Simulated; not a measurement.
# What r²SCAN and CCSD(T) cost for C4H7F3OS

C4H7F3OS (SMILES FC(F)(F)OCCCS) has 16 atoms, and is taken here as neutral and with spin multiplicity 1. A run at the CCSD(T)/def2-SVP level (165 basis functions) needed 86 s, on 4 threads of an Arm Neoverse V2. Every run below took under five minutes.

Neighbour distances include: C–S 1.83 Å, C–F 1.34 to 1.37 Å, C–O 1.35 to 1.45 Å, C–C 1.53 Å. Single points, computed with an electronic-structure code. Each run used 4 threads of an Arm Neoverse V2.

| Method | Basis | Energy (hartree) | Correlation energy (hartree) | Wall time | Notes |
| --- | --- | --- | --- | --- | --- |
| MP2 | def2-TZVPP (388 functions) | −928.33212 | −1.82779 | 13 s | 13 frozen orbitals |
| CCSD(T) | def2-SVP (165 functions) | −927.25088 | −1.52067 | 86 s | 13 frozen orbitals |

No cost ratio is given, since the runs differ in settings.

Another geometry was used too. Neighbour distances include: C–S 1.83 Å, C–F 1.33 to 1.35 Å, C–O 1.32 to 1.44 Å, C–C 1.52 to 1.53 Å. Single point, computed with an electronic-structure code. Settings: def2-SVP (165 functions); no search from other starts. r²SCAN-D4 took 2.3 s on 4 threads of an Arm Neoverse V2. Result: energy −928.79135 hartree.

The CCSD(T)/def2-SVP run was launched with `dft run input.yaml --threads 4 --pin off --max-ram 7830MiB --events-out events.jsonl --progress --plain --runs-dir runs`.

Each time is the wall time of a single run on a shared host, where other jobs can slow it. The program was a development build of December 2026, and later builds may differ in speed. Unless noted, its times include a search for a lower state from other starts. Results belong to these settings; their convergence is not shown here.
